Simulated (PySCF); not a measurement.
# What PBE0 and B3LYP cost for C7H12

C7H12 (SMILES CC12CCC1CC2) has 19 atoms, and is taken here as neutral and with spin multiplicity 1. A TDDFT calculation at the B3LYP/def2-SVPD level (236 basis functions) finished in 38 s in PySCF, on 1 thread of an Intel Xeon Platinum 8259CL (Cascade Lake). Every run below took under a minute.

Neighbour distances: C–C 1.51 to 1.55 Å, C–H 1.09 Å. TDDFT calculations with polarisability, run with PySCF 2.14.0 (with in-house routines). Settings: def2-SVPD (236 functions); density fitting. Each run used 1 thread of an Intel Xeon Platinum 8259CL (Cascade Lake).

| Method | Lowest singlet excitation (eV) | HOMO–LUMO gap (eV) | Wall time | Notes |
| --- | --- | --- | --- | --- |
| B3LYP | 6.98 | 7.83 | 38 s | 1 singlet and 5 triplets; Tamm–Dancoff |
| PBE0 | 7.21 | 8.31 | 53 s | 6 singlets and 2 triplets |

No ratio is drawn from the two times, since the runs differ in settings.

Times are wall-clock times, each measured once on a shared host, where other jobs can slow it. The results hold for the settings shown, and need not be converged.
